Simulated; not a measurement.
The cost of calculations on AlBH3OClF2

AlBH3OClF2 has 9 atoms, and is taken here as neutral and with spin multiplicity 1. A geometry optimisation at the PBE0/def2-SVP level (107 basis functions) needed 2.0 min, on 2 threads of an Arm Neoverse V2. Every run below took under five minutes.

Neighbour distances at the start include: Al–O 1.73 Å, B–F 1.32 Å, B–O 1.37 Å, Cl–H 1.33 Å. No bond of normal length joins AlBH2OF2 and HCl, which come within 2.21 Å. Geometry optimisation, run with an electronic-structure code. Settings: def2-SVP (107 functions). PBE0 took 2.0 min on 2 threads of an Arm Neoverse V2. Result: energy −1003.40128 hartree, dipole 1.84 D.

Neighbour distances at the start include: Al–O 1.78 Å, B–F 1.34 to 1.35 Å, B–O 1.38 Å, Cl–H 1.34 Å. No bond of normal length joins AlBH2OF2 and HCl, which come within 2.21 Å. Geometry optimisation, run with an electronic-structure code. Settings: cc-pVDZ (107 functions). PBE took 73 s on 2 threads of an Intel Xeon at 2.6 GHz (Ice Lake). Result: energy −1003.77687 hartree, dipole 3.58 D.

The PBE0/def2-SVP run was launched with:
    dft run input.yaml --threads 2 --pin off --max-ram 3072MiB --backend cpu --events-out ev --progress --plain --runs-dir out

Each time is the wall time of a single run on a shared host, where other jobs can slow it. The program was a development build of December 2026, and later builds may differ in speed. Unless noted, its times include a search for a lower state from other starts. The results hold for the settings shown, and need not be converged.
